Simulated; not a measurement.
# Timings for SnBr2: PBE, CCSD(T) and more

SnBr2 has 3 atoms, and is taken here with a charge of −1 and with spin multiplicity 4, which need not be its ground state. A run at the CCSD(T)/def2-SVPD level (114 basis functions) took 19 s, on 4 threads of an Arm Neoverse V2, building on an earlier run.

Neighbour distances: Sn–Br 2.73 Å. Single points, run with an electronic-structure code. Settings: unrestricted; no search from other starts; core potential; started from an earlier run. Each run used 4 threads of an Arm Neoverse V2.

| Method | Basis | Energy (hartree) | Correlation energy (hartree) | Wall time | Notes |
| --- | --- | --- | --- | --- | --- |
| BLYP-D4 | def2-TZVPD (170 functions) | −5362.71377 | – | 4.0 s |  |
| PBE-D4 | def2-TZVPD (170 functions) | −5361.93729 | – | 3.5 s |  |
| r²SCAN-D4 | def2-TZVPD (170 functions) | −5362.76446 | – | 7.0 s |  |
| HF | def2-TZVPD (170 functions) | −5358.29648 | – | 3.4 s |  |
| PBE0-D4 | def2-TZVPD (170 functions) | −5362.12246 | – | 6.0 s |  |
| ωB97M-V | def2-TZVPD (170 functions) | −5362.36762 | – | 17 s |  |
| ωB97X-V | def2-TZVPD (170 functions) | −5362.20013 | – | 14 s |  |
| MP2 | def2-TZVPD (170 functions) | −5359.12143 | −0.82494 | 4.6 s | 22 frozen orbitals |
| RPA@PBE | def2-TZVPD (170 functions) | −5359.45394 | −1.21363 | 6.5 s | 22 frozen orbitals |
| CCSD(T) | def2-SVPD (114 functions) | −5358.24295 | −0.57580 | 19 s | 22 frozen orbitals |

No ratio to PBE-D4/def2-TZVPD is drawn for the higher levels, because of different settings or a start from an earlier run. The highest filled level lies above zero in at least one run, where the extra charge is then held only by the finite basis.

The CCSD(T)/def2-SVPD run was launched with `dft run in.yaml --threads 4 --pin off --events-out ev --progress --plain --max-ram 3916MiB`.

Each time is the wall time of a single run on a shared host, where other jobs can slow it. The times of the program are those of a development build of December 2026. Results belong to these settings; their convergence is not shown here.
